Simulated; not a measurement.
# Timings for CH3GeInO: HF and r²SCAN

CH3GeInO has 7 atoms, and is taken here as neutral and with spin multiplicity 1. A run at the r²SCAN-D4/def2-SVP level (101 basis functions) took 1.9 s, on 2 threads of an Arm Neoverse V1. Every run below took under ten seconds.

Neighbour distances include: In–Ge 2.96 Å, Ge–O 1.78 Å, Ge–C 2.03 Å, C–O 1.41 Å. No bond of normal length joins CH2GeInO and H, which come within 2.08 Å. Single points, computed with an electronic-structure code. Each run used 2 threads of an Arm Neoverse V1.
- r²SCAN-D4 (def2-SVP, 101 functions; no search from other starts; core potential): 1.9 s; energy −2381.89030 hartree
- HF (STO-3G, 58 functions): 0.62 s; energy −7847.48219 hartree

No cost ratio is given, since the runs differ in settings.

The r²SCAN-D4/def2-SVP run was launched with `dft run input.yaml --threads 2 --pin off --max-ram 4350MiB --events-out events.jsonl --progress --plain --runs-dir runs`.

Each time is the wall time of a single run on a host shared with other jobs, which makes it rough. The program was a development build of December 2026, and later builds may differ in speed. Unless noted, its times include a search for a lower state from other starts. Results belong to these settings; their convergence is not shown here.
